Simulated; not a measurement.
C9H5NO4Os: results and run times by method

C9H5NO4Os (SMILES [O+]#[C][Os-5]([C]#[O+])([C]#[O+])([C]#[O+])[n+]1ccccc1) has 20 atoms, and is taken here as neutral and with spin multiplicity 1. A run at the CCSD(T)/def2-TZVPP level (560 basis functions) took 96 s, on one NVIDIA H100 GPU and 11 threads of an AMD EPYC 7R13 (Zen 3). Every run below took under five minutes.

Neighbour distances include: Os–N 2.19 Å, Os–C 1.89 to 1.94 Å, C–O 1.14 to 1.15 Å, C–N 1.34 Å. Single points, computed with an electronic-structure code. Settings: core potential. Each one ran with one NVIDIA H100 GPU and 11 threads of an AMD EPYC 7R13 (Zen 3).

Method      Basis                        Energy (hartree)  Correlation energy (hartree)  HOMO–LUMO gap (eV)  Dipole (D)  Wall time  Notes
BLYP-D4     def2-TZVPP (560 functions)   −792.63277        –                             1.98                –           2.2 s
revPBE-D4   def2-TZVPP (560 functions)   −792.71558        –                             2.00                –           2.3 s
B97M-V      def2-TZVPP (560 functions)   −792.63924        –                             2.24                –           3.1 s
r²SCAN-D4   def2-TZVPP (560 functions)   −792.43625        –                             2.31                7.26        2.9 s      also forces
HSE06-D4    def2-TZVPP (560 functions)   −791.91693        –                             3.10                –           2.6 s
PBE0-D4     def2-TZVPP (560 functions)   −791.95147        –                             3.86                –           2.4 s
r²SCAN0-D4  def2-TZVPP (560 functions)   −792.24196        –                             4.08                –           2.6 s
B2PLYP      def2-TZVPP (560 functions)   −792.10871        –                             –                   –           3.6 s      14 frozen orbitals
MP2         def2-QZVPP (1036 functions)  −791.28446        −3.39421                      –                   –           7.0 s      14 frozen orbitals
RPA@PBE     def2-TZVPP (560 functions)   −792.26364        −4.59119                      –                   –           4.1 s      14 frozen orbitals
CCSD(T)     def2-TZVPP (560 functions)   −791.08756        −3.22733                      –                   –           96 s       14 frozen orbitals

No ratio to BLYP-D4/def2-TZVPP is drawn for the higher levels, because of different settings or a GPU on a shared host.

The CCSD(T)/def2-TZVPP run was launched with:
    dft run in.yaml --threads 11 --pin off --events-out ev --progress --plain --max-ram 166912MiB --backend cuda --devices 0, --max-vram 75GiB

Each time is the wall time of a single run on a shared host, where other jobs can slow it. The times of the program are those of a development build of December 2026. Unless noted, its times include a search for a lower state from other starts. The results hold for the settings shown, and need not be converged.
